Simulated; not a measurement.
What PBE and MP2 cost for C5H14NNb

C5H14NNb has 21 atoms, and is taken here as neutral and with spin multiplicity 3, which need not be its ground state. A run at the MP2/def2-TZVP level (310 basis functions) needed 18 s, on 4 threads of an Arm Neoverse V2, building on an earlier run.

Neighbour distances include: Nb–N 1.91 Å, Nb–C 2.16 to 2.18 Å, C–N 1.40 Å, C–C 1.53 Å. Single points, computed with an electronic-structure code. Settings: unrestricted; no search from other starts. Each run used 4 threads of an Arm Neoverse V2.

Method     Basis                      Energy (hartree)  Correlation energy (hartree)  Wall time  Notes
PBE-D4     def2-TZVP (310 functions)  −310.40043        –                             10 s       core potential; started from an earlier run
r²SCAN-D4  def2-TZVP (310 functions)  −310.59389        –                             18 s       core potential; started from an earlier run
HF         STO-3G (71 functions)      −3964.93189       –                             1.3 s
PBE0-D4    def2-TZVP (310 functions)  −310.39392        –                             27 s       core potential; started from an earlier run
ωB97X-V    def2-TZVP (310 functions)  −310.58613        –                             47 s       core potential; started from an earlier run
MP2        def2-TZVP (310 functions)  −309.74601        −1.40961                      18 s       6 frozen orbitals; core potential; started from an earlier run

No ratio to PBE-D4/def2-TZVP is drawn for the higher levels, because of a start from an earlier run.

The MP2/def2-TZVP run was launched with:
    dft run in.yaml --threads 4 --pin off --events-out ev --progress --plain --max-ram 4787MiB

Times are wall-clock times, each measured once on a shared host, where other jobs can slow it. The program was a development build of December 2026, and later builds may differ in speed. Results belong to these settings; their convergence is not shown here.
